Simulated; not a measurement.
# What PBE and r²SCAN cost for AsN2H5

AsN2H5 (SMILES N[AsH]N) has 8 atoms, and is taken here as neutral and with spin multiplicity 1. A geometry optimisation at the r²SCAN-D4/def2-SVP level (85 basis functions) needed 93 s, on 2 threads of an AMD EPYC (Zen 3).

Neighbour distances at the start: As–N 1.83 Å, As–H 1.54 Å, N–H 1.01 Å. Geometry optimisations, computed with an electronic-structure code. Settings: def2-SVP (85 functions).
- PBE: 57 s on 1 thread of an Arm Neoverse V2; energy −2347.54311 hartree, dipole 0.95 D
- r²SCAN-D4 (unrestricted): 93 s on 2 threads of an AMD EPYC (Zen 3); energy −2347.94727 hartree, dipole 1.37 D

No cost ratio is given, since the runs differ in hardware and settings.

The r²SCAN-D4 run was launched with `dft run input.yaml --threads 2 --pin off --max-ram 3072MiB --backend cpu --events-out ev --progress --plain --runs-dir out`.

Each time is the wall time of a single run on a host shared with other jobs, which makes it rough. The times of the program are those of a development build of December 2026. Unless noted, its times include a search for a lower state from other starts. Results belong to these settings; their convergence is not shown here.
